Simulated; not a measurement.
The cost of calculations on CH6FNOSi

CH6FNOSi (SMILES NC(F)O[SiH3]) has 11 atoms, and is taken here as neutral and with spin multiplicity 1. A run at the CCSD(T)/def2-TZVPP level (250 basis functions) took 2.4 min, on 4 threads of an Arm Neoverse V2. Every run below took under five minutes.

Neighbour distances include: Si–O 1.66 Å, C–F 1.41 Å, C–O 1.37 Å, C–N 1.40 Å. Single points, run with an electronic-structure code. Hardware for each run: 4 threads of an Arm Neoverse V2.

Method     Basis                       Energy (hartree)  Correlation energy (hartree)  HOMO–LUMO gap (eV)  Dipole (D)  Wall time  Notes
PBE-D4     def2-TZVPP (250 functions)  −560.75034        –                             5.96                0.78        1.9 s      also forces
r²SCAN-D4  def2-TZVPP (250 functions)  −561.03525        –                             6.78                0.78        3.9 s      also forces
B3LYP-D4   def2-TZVPP (250 functions)  −561.23068        –                             7.93                0.74        3.5 s      also forces
PBE0-D4    def2-TZVPP (250 functions)  −560.78735        –                             8.42                –           2.2 s
ωB97X-V    def2-TZVPP (250 functions)  −561.06104        –                             12.97               –           6.0 s
B2PLYP     def2-TZVPP (250 functions)  −560.89134        –                             –                   –           4.0 s      9 frozen orbitals
MP2        def2-QZVPP (478 functions)  −560.30901        −1.06907                      –                   –           18 s       9 frozen orbitals
CCSD(T)    def2-TZVPP (250 functions)  −560.27843        −1.06027                      –                   –           2.4 min    9 frozen orbitals

With matching settings and hardware, r²SCAN-D4/def2-TZVPP took about 2.0 times as long as PBE-D4/def2-TZVPP, and B3LYP-D4/def2-TZVPP about 1.8 times. No ratio to PBE-D4/def2-TZVPP is drawn for the other higher levels, since the runs differ in settings.

The CCSD(T)/def2-TZVPP run was launched with:
    dft run in.yaml --threads 4 --pin off --events-out ev --progress --plain --max-ram 10444MiB

Each time is the wall time of a single run on a shared host, where other jobs can slow it. The program was a development build of December 2026, and later builds may differ in speed. Unless noted, its times include a search for a lower state from other starts. The results hold for the settings shown, and need not be converged.
